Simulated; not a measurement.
# What MP2 and CCSD(T) cost for C4H4Be

C4H4Be has 9 atoms, and is taken here as neutral and with spin multiplicity 1. A run at the CCSD(T)/def2-SVP level (85 basis functions) took 7.8 s, on 1 thread of an Arm Neoverse V1. Every run below took under ten seconds.

Neighbour distances: C–C 1.30 to 1.32 Å, Be–C 1.68 to 1.85 Å, C–H 1.09 to 1.10 Å, Be–H 1.34 Å. Single points, computed with an electronic-structure code. Hardware for each run: 1 thread of an Arm Neoverse V1.
- MP2 (def2-TZVPP, 199 functions; 4 frozen orbitals): 5.7 s; energy −169.07253 hartree, correlation energy −0.69652 hartree
- CCSD(T) (def2-SVP, 85 functions; 4 frozen orbitals): 7.8 s; energy −168.79671 hartree, correlation energy −0.61382 hartree

No cost ratio is given, since the runs differ in settings.

The CCSD(T)/def2-SVP run was launched with `dft run input.yaml --threads 1 --pin off --max-ram 2610MiB --events-out events.jsonl --progress --plain --runs-dir runs`.

Each time is the wall time of a single run on a shared host, where other jobs can slow it. The program was a development build of December 2026, and later builds may differ in speed. Unless noted, its times include a search for a lower state from other starts. Results belong to these settings; their convergence is not shown here.
